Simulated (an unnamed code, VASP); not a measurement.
# Ga16As16H: results and run times by method

The system is a supercell of composition Ga16As16H with a charge of +1 per cell.

Cell: 33 atoms, edges of 9.812 Å, angles of 109.5°, 22.04 Å³ per atom. Single points with forces, run with the unnamed code. Settings: no spin polarisation. Hardware for each run: one NVIDIA H100 GPU and 2 threads of an AMD EPYC 7R13 (Zen 3).

| Method | Basis | k mesh | Gap (eV) | Largest force (eV/Å) | Wall time |
| --- | --- | --- | --- | --- | --- |
| LDA | PAW (an earlier set), 420 eV | 1×1×1 shifted | 1.43 | 0.053 | 3.9 s |
| PBE | PAW (an earlier set), 420 eV | 2×2×2 shifted | 1.51 | 0.101 | 16 s |
| r²SCAN | PAW (an earlier set), 500 eV | 1×1×1 shifted | 1.80 | 0.093 | 3.1 s |

No ratio to PBE is drawn for r²SCAN, since the runs differ in settings.

Cell: 33 atoms, edges of 9.812 Å, angles of 109.5°, 22.04 Å³ per atom. Its atoms' positions may differ from those above. Single points with forces and stress, computed with VASP 6.6.1. Settings: plane waves to 400 eV with PAW (As, Ga_d, H); a 1×1×1 k mesh; no spin polarisation.

| Method | Largest force (eV/Å) | Notes |
| --- | --- | --- |
| PBE | 0.022 |  |
| PBE0 | 0.208 | PRECFOCK = Fast |

Each step of the PBE0 run was launched with `mpirun -np 1 vasp_gam > vasp.out`.

Times are wall-clock times, each measured once on a host shared with other jobs, which makes it rough. Other jobs may have used the GPU too. The times of the unnamed code are those of a development build of December 2026. Gaps lie between the cell's highest filled and lowest empty level on the k mesh. The 1×1×1 mesh is coarse, and a denser one would cost more. Results belong to these settings; their convergence is not shown here.
